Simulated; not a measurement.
# What PBE and CCSD(T) cost for Pd3H5

Pd3H5 has 8 atoms, and is taken here as neutral and with spin multiplicity 2. A run at the CCSD(T)/def2-SVP level (118 basis functions) needed 7.6 min, on 2 threads of an Arm Neoverse V2, building on an earlier run. Every run below took under ten minutes.

Neighbour distances: Pd–Pd 2.64 to 2.76 Å, Pd–H 1.56 to 1.75 Å. Single points, computed with an electronic-structure code. Settings: unrestricted; no search from other starts; core potential; started from an earlier run. Each one ran with 2 threads of an Arm Neoverse V2.
- PBE-D4 (def2-TZVP, 150 functions; also forces): 7.0 s; energy −386.80429 hartree, dipole 0.77 D
- B97M-V (def2-TZVP, 150 functions): 26 s; energy −386.68546 hartree
- r²SCAN-D4 (def2-TZVP, 150 functions): 14 s; energy −386.87023 hartree
- PBE0-D4 (def2-TZVP, 150 functions): 11 s; energy −386.68228 hartree
- PBE-QIDH (def2-TZVP, 150 functions; no frozen orbitals): 18 s; energy −386.28007 hartree
- CCSD(T) (def2-SVP, 118 functions; no frozen orbitals): 7.6 min; energy −385.07027 hartree, correlation energy −1.24160 hartree

No ratio to PBE-D4/def2-TZVP is drawn for the higher levels, since the runs differ in settings. ⟨S²⟩ of the unrestricted determinant reaches 0.91, against 0.75 for a pure spin state.

The CCSD(T)/def2-SVP run was launched with `dft run in.yaml --threads 2 --pin off --events-out ev --progress --plain --max-ram 4352MiB`.

Each time is the wall time of a single run on a shared host, where other jobs can slow it. The program was a development build of December 2026, and later builds may differ in speed. Results belong to these settings; their convergence is not shown here.
